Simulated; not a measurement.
# The cost of calculations on C3H6AlN

C3H6AlN (SMILES [CH3][Al]([CH3])[C]#N) has 11 atoms, and is taken here as neutral and with spin multiplicity 1. A run at the CCSD(T)/def2-TZVPP level (250 basis functions) needed 1.8 min, on 4 threads of an Arm Neoverse V1. Every run below took under five minutes.

Neighbour distances: Al–C 1.94 to 1.95 Å, C–N 1.15 Å, C–H 1.09 to 1.10 Å. Single points, run with an electronic-structure code. Each one ran with 4 threads of an Arm Neoverse V1.

| Method | Basis | Energy (hartree) | Correlation energy (hartree) | HOMO–LUMO gap (eV) | Dipole (D) | Wall time | Notes |
| --- | --- | --- | --- | --- | --- | --- | --- |
| LDA | def2-TZVPP (250 functions) | −412.57845 | – | 4.55 | – | 1.1 s |  |
| revPBE-D4 | def2-TZVPP (250 functions) | −415.11937 | – | 4.73 | – | 1.8 s |  |
| B97M-V | def2-TZVPP (250 functions) | −415.14108 | – | 5.16 | – | 8.0 s |  |
| r²SCAN-D4 | def2-TZVPP (250 functions) | −415.07237 | – | 5.19 | 4.24 | 4.3 s | also forces |
| HSE06-D4 | def2-TZVPP (250 functions) | −414.86245 | – | 5.98 | – | 2.7 s |  |
| PBE0-D4 | def2-TZVPP (250 functions) | −414.87885 | – | 6.76 | – | 2.5 s |  |
| r²SCANh-D4 | def2-TZVPP (250 functions) | −415.06151 | – | 5.95 | – | 4.2 s |  |
| B2PLYP | def2-TZVPP (250 functions) | −414.94106 | – | – | – | 4.7 s | 9 frozen orbitals |
| MP2 | def2-QZVPP (478 functions) | −414.39708 | −0.81436 | – | – | 20 s | 9 frozen orbitals |
| RPA@PBE | def2-TZVPP (250 functions) | −414.78226 | −1.26107 | – | – | 4.9 s | 9 frozen orbitals |
| CCSD(T) | def2-TZVPP (250 functions) | −414.40365 | −0.83542 | – | – | 1.8 min | 9 frozen orbitals |

With matching settings and hardware, B2PLYP/def2-TZVPP took about 4.1 times as long as LDA/def2-TZVPP, RPA@PBE/def2-TZVPP about 4.3 times and CCSD(T)/def2-TZVPP about 96 times. No ratio to LDA/def2-TZVPP is drawn for r²SCAN-D4/def2-TZVPP or MP2/def2-QZVPP, since the runs differ in settings.

The CCSD(T)/def2-TZVPP run was launched with `dft run in.yaml --threads 4 --pin off --events-out ev --progress --plain --max-ram 10444MiB`.

Each time is the wall time of a single run on a host shared with other jobs, which makes it rough. The program was a development build of December 2026, and later builds may differ in speed. Unless noted, its times include a search for a lower state from other starts. Results belong to these settings; their convergence is not shown here.
